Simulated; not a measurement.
# How long does CCSD(T) take for SiNHO?

SiNHO has 4 atoms, and is taken here as neutral and with spin multiplicity 5, which need not be its ground state. A run at the CCSD(T)/def2-QZVPP level (214 basis functions) finished in 9.8 min, on 4 threads of an Arm Neoverse V1.

Neighbour distances: Si–N 1.77 Å, N–O 1.27 Å, N–H 1.03 Å. Single points, run with an electronic-structure code. Settings: unrestricted.

| Method | Basis | Energy (hartree) | Correlation energy (hartree) | Wall time | Hardware | Notes |
| --- | --- | --- | --- | --- | --- | --- |
| LDA | cc-pVDZ (51 functions) | −417.69420 | – | 0.94 s | 1 thread, AMD EPYC 7R13 (Zen 3) |  |
| PBE | cc-pVDZ (51 functions) | −419.55765 | – | 1.6 s | 1 thread, AMD EPYC 7R13 (Zen 3) |  |
| r²SCAN | cc-pVDZ (51 functions) | −419.74952 | – | 4.1 s | 1 thread, AMD EPYC 7R13 (Zen 3) |  |
| HF | cc-pVDZ (51 functions) | −418.63437 | – | 1.8 s | 1 thread, AMD EPYC 7R13 (Zen 3) |  |
| B3LYP | cc-pVDZ (51 functions) | −419.84499 | – | 1.4 s | 1 thread, AMD EPYC 7R13 (Zen 3) |  |
| PBE0 | cc-pVDZ (51 functions) | −419.57234 | – | 1.5 s | 1 thread, AMD EPYC 7R13 (Zen 3) |  |
| ωB97M-V | cc-pVDZ (51 functions) | −419.75716 | – | 6.5 s | 1 thread, AMD EPYC 7R13 (Zen 3) |  |
| B2PLYP | cc-pVDZ (51 functions) | −419.58348 | – | 2.2 s | 1 thread, AMD EPYC 7R13 (Zen 3) | 7 frozen orbitals |
| RPA@PBE | cc-pVDZ (51 functions) | −419.21705 | −0.63822 | 3.0 s | 1 thread, AMD EPYC 7R13 (Zen 3) | 7 frozen orbitals |
| CCSD(T) | cc-pVDZ (51 functions) | −419.03670 | −0.40232 | 11 s | 1 thread, AMD EPYC 7R13 (Zen 3) | 7 frozen orbitals |
| CCSD(T) | def2-QZVPP (214 functions) | −419.24399 | −0.53734 | 9.8 min | 4 threads, Arm Neoverse V1 | 7 frozen orbitals |
| CCSDT(Q) | cc-pVDZ (51 functions) | −419.04175 | −0.40737 | 13 s | 1 × NVIDIA H100 + 2 threads, AMD EPYC 7R13 (Zen 3) | 7 frozen orbitals |

No ratio to PBE/cc-pVDZ is drawn for the higher levels, because of different hardware or settings or searches for a lower state. CCSDT(Q)/cc-pVDZ lies 5.05 millihartree below CCSD(T)/cc-pVDZ. The T1 diagnostic reaches 0.080, so coupled cluster is less dependable here than usual.

The CCSD(T)/def2-QZVPP run was launched with `dft run in.yaml --threads 4 --pin off --events-out ev --progress --plain --max-ram 9574MiB`.

Times are wall-clock times, each measured once on a host shared with other jobs, which makes it rough. Other jobs may have used the GPU too. The times of the program are those of a development build of December 2026. Unless noted, its times include a search for a lower state from other starts. The results hold for the settings shown, and need not be converged.
